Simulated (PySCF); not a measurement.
# The cost of calculations on C9H10F2

C9H10F2 (SMILES CCC(F)(F)c1ccccc1) has 21 atoms, and is taken here as neutral and with spin multiplicity 1. An NMR calculation at the PBE0/pcSseg-1 level (237 basis functions) took 1.9 min in PySCF, on 1 thread of an Intel Xeon at 2.5 GHz. Every run below took under five minutes.

Neighbour distances: C–F 1.36 Å, C–C 1.39 to 1.52 Å, C–H 1.09 to 1.10 Å. NMR calculations, computed with PySCF 2.14.0 (with in-house routines). Settings: density fitting.

| Method | Basis | Mean C shielding (ppm) | Mean H shielding (ppm) | HOMO–LUMO gap (eV) | Wall time | Hardware | Notes |
| --- | --- | --- | --- | --- | --- | --- | --- |
| PBE0 | pcSseg-1 (237 functions) | 75.2 | 26.61 | 6.93 | 1.9 min | 1 thread, Intel Xeon at 2.5 GHz | continuum solvent, methanol |
| mPW1PW91 | pcSseg-2 (536 functions) | 70.9 | 26.74 | 6.85 | 1.9 min | 2 threads, Intel Xeon Platinum 8581C (Emerald Rapids) |  |

No cost ratio is given, since the runs differ in hardware and settings.

Times are wall-clock times, each measured once on a host shared with other jobs, which makes it rough. The results hold for the settings shown, and need not be converged.
